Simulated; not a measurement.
# The cost of calculations on PHTeO

PHTeO (SMILES OP=[Te]) has 4 atoms, and is taken here as neutral and with spin multiplicity 1. A run at the CCSD(T)/def2-TZVPP level (137 basis functions) took 49 s, on 1 thread of an Arm Neoverse V1.

Neighbour distances: P–Te 2.32 Å, P–O 1.66 Å, O–H 0.99 Å. Single points, run with an electronic-structure code. Settings: core potential. Each run used 1 thread of an Arm Neoverse V1.
- PBE0 (def2-TZVPD, 151 functions; also forces): 5.7 s; energy −685.07888 hartree, HOMO–LUMO gap 3.27 eV, dipole 0.87 D
- CCSD(T) (def2-TZVPP, 137 functions; 10 frozen orbitals): 49 s; energy −684.11074 hartree, correlation energy −0.86425 hartree

No cost ratio is given, since the runs differ in settings.

Another geometry was used too. Neighbour distances: P–Te 2.30 Å, P–O 1.65 Å, O–H 0.96 Å. Single point, computed with an electronic-structure code. Settings: def2-SVP (63 functions); no search from other starts; core potential. r²SCAN-D4 took 1.5 s on 1 thread of an Arm Neoverse V1. Result: energy −685.08568 hartree.

The CCSD(T)/def2-TZVPP run was launched with `dft run input.yaml --threads 1 --pin off --max-ram 2610MiB --events-out events.jsonl --progress --plain --runs-dir runs`.

Times are wall-clock times, each measured once on a host shared with other jobs, which makes it rough. The program was a development build of December 2026, and later builds may differ in speed. Unless noted, its times include a search for a lower state from other starts. Results belong to these settings; their convergence is not shown here.
